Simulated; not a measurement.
# What PBE and r²SCAN cost for Rb3Li2LaSi2

The system is a crystal of composition Rb3Li2LaSi2. A run at the r²SCAN level (8 atoms, 4×8×4 k mesh) took 1.8 min, on 1 thread of an Intel Xeon at 2.7 GHz.

Cell: 8 atoms, space group Pm, edges of 7.457, 3.987 and 10.812 Å, angles of 90°, 103.3° and 90°, 39.10 Å³ per atom. Single points with forces and stress, run with an electronic-structure code. Settings: a 4×8×4 k mesh; no spin polarisation. Each run used 1 thread of an Intel Xeon at 2.7 GHz.
- PBE (plane waves to 420 eV with PAW; also bands on a path, DOS, Bader charges, populations and fields on a grid): 5.9 min; no gap, pressure 0.0 GPa, largest force 0.004 eV/Å
- r²SCAN (plane waves to 500 eV with PAW): 1.8 min; no gap, pressure −0.1 GPa, largest force 0.108 eV/Å

No cost ratio is given, since the runs differ in settings.

The r²SCAN run was launched with `dft run input.yaml --threads 1 --pin off --max-ram 2560MiB --backend cpu --events-out ev --progress --plain --runs-dir out`.

Each time is the wall time of a single run on a host shared with other jobs, which makes it rough. The times of the program are those of a development build of December 2026. Results belong to these settings; their convergence is not shown here.
